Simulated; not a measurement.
# CH4CaSi: results and run times by method

CH4CaSi has 7 atoms, and is taken here as neutral and with spin multiplicity 1. A run at the r²SCAN-D4/def2-SVP level (76 basis functions) finished in 1.5 s, on 2 threads of an Arm Neoverse V2. Every run below took under ten seconds.

Neighbour distances include: Ca–Si 2.84 Å, Ca–C 3.05 Å, Si–C 1.77 Å, Ca–H 1.79 to 1.81 Å. Single points, computed with an electronic-structure code. Each run used 2 threads of an Arm Neoverse V2.

| Method | Basis | Energy (hartree) | Wall time | Notes |
| --- | --- | --- | --- | --- |
| r²SCAN-D4 | def2-SVP (76 functions) | −1007.12097 | 1.5 s | no search from other starts |
| HF | STO-3G (31 functions) | −995.04754 | 0.10 s |  |

No cost ratio is given, since the runs differ in settings.

The r²SCAN-D4/def2-SVP run was launched with `dft run input.yaml --threads 2 --pin off --max-ram 4350MiB --events-out events.jsonl --progress --plain --runs-dir runs`.

Times are wall-clock times, each measured once on a host shared with other jobs, which makes it rough. The program was a development build of December 2026, and later builds may differ in speed. Unless noted, its times include a search for a lower state from other starts. The results hold for the settings shown, and need not be converged.
